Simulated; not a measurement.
# The cost of calculations on C2H5NSe

C2H5NSe (SMILES CN=C[SeH]) has 9 atoms, and is taken here as neutral and with spin multiplicity 1. A run at the CCSD(T)/def2-TZVPP level (211 basis functions) finished in 90 s, on 4 threads of an Arm Neoverse V2. Every run below took under five minutes.

Neighbour distances: C–Se 1.90 Å, C–N 1.25 to 1.44 Å, Se–H 1.47 Å, C–H 1.09 to 1.10 Å. Single points, run with an electronic-structure code. Each run used 4 threads of an Arm Neoverse V2.

| Method | Basis | Energy (hartree) | Correlation energy (hartree) | HOMO–LUMO gap (eV) | Dipole (D) | Wall time | Notes |
| --- | --- | --- | --- | --- | --- | --- | --- |
| PBE-D4 | def2-TZVPP (211 functions) | −2535.02451 | – | 4.40 | 2.00 | 1.8 s | also forces |
| r²SCAN-D4 | def2-TZVPP (211 functions) | −2535.45912 | – | 4.82 | 2.13 | 3.7 s | also forces |
| PBE0-D4 | def2-TZVPP (211 functions) | −2535.10850 | – | 6.51 | – | 2.1 s |  |
| ωB97M-V | def2-TZVPP (211 functions) | −2535.34947 | – | 10.74 | 2.20 | 8.0 s | also forces |
| ωB97X-V | def2-TZVPP (211 functions) | −2535.28431 | – | 11.01 | – | 5.5 s |  |
| B2PLYP | def2-TZVPP (211 functions) | −2535.05369 | – | – | – | 3.9 s | 12 frozen orbitals |
| MP2 | def2-QZVPP (410 functions) | −2534.16233 | −1.15002 | – | – | 17 s | 12 frozen orbitals |
| CCSD(T) | def2-TZVPP (211 functions) | −2533.83423 | −0.87561 | – | – | 90 s | 12 frozen orbitals |

At the same numerical settings on the same kind of machine, r²SCAN-D4/def2-TZVPP took about 2.1 times as long as PBE-D4/def2-TZVPP, and ωB97M-V/def2-TZVPP about 4.6 times. No ratio to PBE-D4/def2-TZVPP is drawn for the other higher levels, since the runs differ in settings.

The CCSD(T)/def2-TZVPP run was launched with `dft run in.yaml --threads 4 --pin off --events-out ev --progress --plain --max-ram 10444MiB`.

Each time is the wall time of a single run on a host shared with other jobs, which makes it rough. The times of the program are those of a development build of December 2026. Unless noted, its times include a search for a lower state from other starts. Results belong to these settings; their convergence is not shown here.
